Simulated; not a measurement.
How long does CCSD(T) take for K2Te?

K2Te has 3 atoms, and is taken here as neutral and with spin multiplicity 1. A run at the CCSD(T)/def2-TZVPP level (116 basis functions) took 3.3 s, on 4 threads of an Arm Neoverse V1, building on an earlier run. Every run below took under ten seconds.

Neighbour distances: K–Te 3.11 Å. Single points, run with an electronic-structure code. Settings: no search from other starts; core potential; started from an earlier run. Each run used 4 threads of an Arm Neoverse V1.

Method      Basis                       Energy (hartree)  Correlation energy (hartree)  HOMO–LUMO gap (eV)  Wall time  Notes
LDA         def2-TZVP (116 functions)   −1464.09969       –                             1.14                0.80 s
PBE-D4      def2-TZVP (116 functions)   −1467.51116       –                             1.06                1.4 s
r²SCAN-D4   def2-TZVP (116 functions)   −1467.98663       –                             1.55                2.8 s
r²SCAN0-D4  def2-TZVP (116 functions)   −1467.96347       –                             2.56                3.1 s
r²SCANh-D4  def2-TZVP (116 functions)   −1467.97719       –                             1.96                3.1 s
ωB97M-V     def2-TZVP (116 functions)   −1467.87481       –                             4.70                6.0 s
MP2         def2-TZVP (116 functions)   −1466.18906       −0.79318                      –                   1.0 s      14 frozen orbitals
RPA@PBE     def2-TZVP (116 functions)   −1466.46027       −1.08862                      –                   2.7 s      14 frozen orbitals
CCSD(T)     def2-TZVPP (116 functions)  −1466.20209       −0.80622                      –                   3.3 s      14 frozen orbitals

No ratio to PBE-D4/def2-TZVP is drawn for the higher levels, because of different settings or a start from an earlier run.

The CCSD(T)/def2-TZVPP run was launched with:
    dft run in.yaml --threads 4 --pin off --events-out ev --progress --plain --max-ram 3916MiB

Each time is the wall time of a single run on a shared host, where other jobs can slow it. The program was a development build of December 2026, and later builds may differ in speed. The results hold for the settings shown, and need not be converged.
